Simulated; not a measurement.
# The cost of calculations on LuSi2

The system is a crystal of composition LuSi2. A run at the r²SCAN level (3 atoms, 10×10×10 k mesh) needed 21 s, on 1 thread of an Intel Xeon 6975P-C (Granite Rapids).

Starting cell: 6 atoms, space group Cmcm, edges of 3.961, 3.961 and 7.665 Å, angles of 90°, 90° and 67.8°, 18.55 Å³ per atom. Relaxation of cell and atoms, computed with an electronic-structure code. Settings: plane waves to 420 eV with PAW; a 6×6×2 k mesh; no spin polarisation. PBE took 30 s on 1 thread of an Intel Xeon 6975P-C (Granite Rapids). Result: relaxed volume 18.49 Å³/atom, no gap.

Another cell: 3 atoms, space group Cmmm, edges of 4.064, 4.064 and 3.772 Å, angles of 90°, 90° and 118.6°, 18.24 Å³ per atom. Single point with forces and stress, run with an electronic-structure code. Settings: plane waves to 500 eV with PAW; a 10×10×10 k mesh; no spin polarisation. r²SCAN took 21 s on 1 thread of an Intel Xeon 6975P-C (Granite Rapids). Result: no gap, pressure −1.7 GPa, largest force 0.008 eV/Å.

The r²SCAN run was launched with `dft run input.yaml --threads 1 --pin off --max-ram 2560MiB --backend cpu --events-out ev --progress --plain --runs-dir out`.

Each time is the wall time of a single run on a host shared with other jobs, which makes it rough. The program was a development build of December 2026, and later builds may differ in speed. The results hold for the settings shown, and need not be converged.
